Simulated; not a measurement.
# CH5AlOSi at 2 levels of theory: results, times and hardware

CH5AlOSi has 9 atoms, and is taken here with a charge of +1 and with spin multiplicity 2. A run at the ωB97M-V/cc-pVTZ-DK level (198 basis functions) took 70 s, on 2 threads of an Arm Neoverse V1.

Neighbour distances include: Si–O 1.65 Å, Si–C 1.83 Å, Al–C 1.94 Å, C–O 1.50 Å. Single point with forces, computed with an electronic-structure code. Settings: cc-pVTZ-DK (198 functions); unrestricted. ωB97M-V took 70 s on 2 threads of an Arm Neoverse V1. Result: energy −648.95073 hartree.

Another geometry was used too. Neighbour distances include: Si–O 1.96 Å, Si–C 2.28 Å, Al–C 2.39 Å, C–O 1.51 Å. The geometry need not be a minimum. Single point, run with an electronic-structure code. Settings: 6-31G (54 functions); unrestricted. BHLYP took 6.5 s on 2 threads of an Arm Neoverse V1. Result: energy −647.42920 hartree.

The ωB97M-V/cc-pVTZ-DK run was launched with `dft run in.yaml --threads 2 --pin off --events-out ev --progress --plain --max-ram 4352MiB`.

Each time is the wall time of a single run on a shared host, where other jobs can slow it. The times of the program are those of a development build of December 2026. Unless noted, its times include a search for a lower state from other starts. The results hold for the settings shown, and need not be converged.
